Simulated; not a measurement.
The cost of calculations on C4H12F2N2Si

C4H12F2N2Si (SMILES CN(C)[Si](F)(F)N(C)C) has 21 atoms, and is taken here as neutral and with spin multiplicity 1. A run at the CCSD(T)/def2-TZVPP level (458 basis functions) needed 34 s, on one NVIDIA H100 GPU and 5 threads of an AMD EPYC 7R13 (Zen 3). Every run below took under a minute.

Neighbour distances: Si–F 1.59 Å, Si–N 1.69 Å, C–N 1.44 to 1.45 Å, C–H 1.09 to 1.10 Å. Single points, computed with an electronic-structure code. Each one ran with one NVIDIA H100 GPU and 5 threads of an AMD EPYC 7R13 (Zen 3).

Method     Basis                       Energy (hartree)  Correlation energy (hartree)  HOMO–LUMO gap (eV)  Dipole (D)  Wall time  Notes
LDA        def2-TZVPP (458 functions)  −753.90915        –                             5.42                –           19 s
BLYP-D4    def2-TZVPP (458 functions)  −758.61308        –                             5.42                –           13 s
B97M-V     def2-TZVPP (458 functions)  −758.56908        –                             6.03                –           13 s
r²SCAN-D4  def2-TZVPP (458 functions)  −758.46635        –                             6.42                2.44        17 s       also forces
BHLYP-D4   def2-TZVPP (458 functions)  −758.51836        –                             9.58                –           14 s
HSE06-D4   def2-TZVPP (458 functions)  −758.07604        –                             6.91                –           11 s
PBE0-D4    def2-TZVPP (458 functions)  −758.10740        –                             7.68                –           15 s
PBE-QIDH   def2-TZVPP (458 functions)  −757.95675        –                             –                   –           11 s       13 frozen orbitals
MP2        def2-QZVPP (886 functions)  −757.46808        −1.86660                      –                   –           13 s       13 frozen orbitals
RPA@PBE    def2-TZVPP (458 functions)  −758.24200        −2.77472                      –                   –           15 s       13 frozen orbitals
CCSD(T)    def2-TZVPP (458 functions)  −757.42995        −1.86072                      –                   –           34 s       13 frozen orbitals

No ratio to LDA/def2-TZVPP is drawn for the higher levels, because of different settings or a GPU on a shared host. A busy host probably lengthened several of these runs.

The CCSD(T)/def2-TZVPP run was launched with:
    dft run in.yaml --threads 5 --pin off --events-out ev --progress --plain --max-ram 66560MiB --backend cuda --devices 0, --max-vram 37GiB

Each time is the wall time of a single run on a shared host, where other jobs can slow it. Other jobs may have used the GPU too. The program was a development build of December 2026, and later builds may differ in speed. Unless noted, its times include a search for a lower state from other starts. Results belong to these settings; their convergence is not shown here.
